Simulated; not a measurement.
YN at 3 levels of theory: results, times and hardware

The system is a crystal of composition YN. A run at the r²SCAN level (2 atoms, 12×12×10 k mesh) finished in 5.7 s, on 2 threads of an Arm Neoverse V2.

Cell: 2 atoms, space group P-6m2, edges of 3.355, 3.355 and 3.053 Å, angles of 90°, 90° and 120°, 14.88 Å³ per atom. Single points with forces, stress and populations, run with an electronic-structure code. Settings: a 12×12×10 k mesh; no spin polarisation. Each run used 2 threads of an Arm Neoverse V2.

Method  Basis        Gap (eV)  Pressure (GPa)  Wall time  Notes
LDA     PAW, 420 eV  none      −8.4            1.8 s
PBEsol  PAW, 420 eV  0.02      −4.8            1.9 s
r²SCAN  PAW, 500 eV  0.24      −1.6            5.7 s      also fields on a grid

No ratio to LDA is drawn for r²SCAN, since the runs differ in settings.

The r²SCAN run was launched with:
    dft run input.yaml --threads 2 --pin off --max-ram 2662MiB --backend cpu --events-out ev --progress --plain --runs-dir out

Times are wall-clock times, each measured once on a shared host, where other jobs can slow it. The times of the program are those of a development build of December 2026. Gaps are read on the k mesh, which can miss the band edges. Results belong to these settings; their convergence is not shown here.
